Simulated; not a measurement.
# CH10N2O2Si2: results and run times by method

CH10N2O2Si2 (SMILES C[SiH](N)O[SiH](N)O) has 17 atoms, and is taken here as neutral and with spin multiplicity 1. A run at the CCSD(T)/def2-SVP level (156 basis functions) needed 50 s, on 4 threads of an Arm Neoverse V1. Every run below took under a minute.

Neighbour distances include: Si–O 1.65 to 1.68 Å, Si–N 1.72 Å, Si–C 1.87 Å, Si–H 1.49 Å. Single points, run with an electronic-structure code. Hardware for each run: 4 threads of an Arm Neoverse V1.

| Method | Basis | Energy (hartree) | Correlation energy (hartree) | Wall time | Notes |
| --- | --- | --- | --- | --- | --- |
| MP2 | def2-TZVPP (379 functions) | −881.91699 | −1.32520 | 12 s | 15 frozen orbitals |
| CCSD(T) | def2-SVP (156 functions) | −881.13075 | −1.13729 | 50 s | 15 frozen orbitals |

No ratio is drawn from the two times, since the runs differ in settings.

Another geometry was used too. Neighbour distances include: Si–O 1.62 Å, Si–N 1.72 Å, Si–C 1.89 Å, Si–H 1.45 to 1.47 Å. Single point, computed with an electronic-structure code. Settings: def2-SVP (156 functions); no search from other starts. r²SCAN-D4 took 2.5 s on 4 threads of an Arm Neoverse V1. Result: energy −882.64374 hartree.

The CCSD(T)/def2-SVP run was launched with `dft run input.yaml --threads 4 --pin off --max-ram 7830MiB --events-out events.jsonl --progress --plain --runs-dir runs`.

Each time is the wall time of a single run on a host shared with other jobs, which makes it rough. The program was a development build of December 2026, and later builds may differ in speed. Unless noted, its times include a search for a lower state from other starts. Results belong to these settings; their convergence is not shown here.
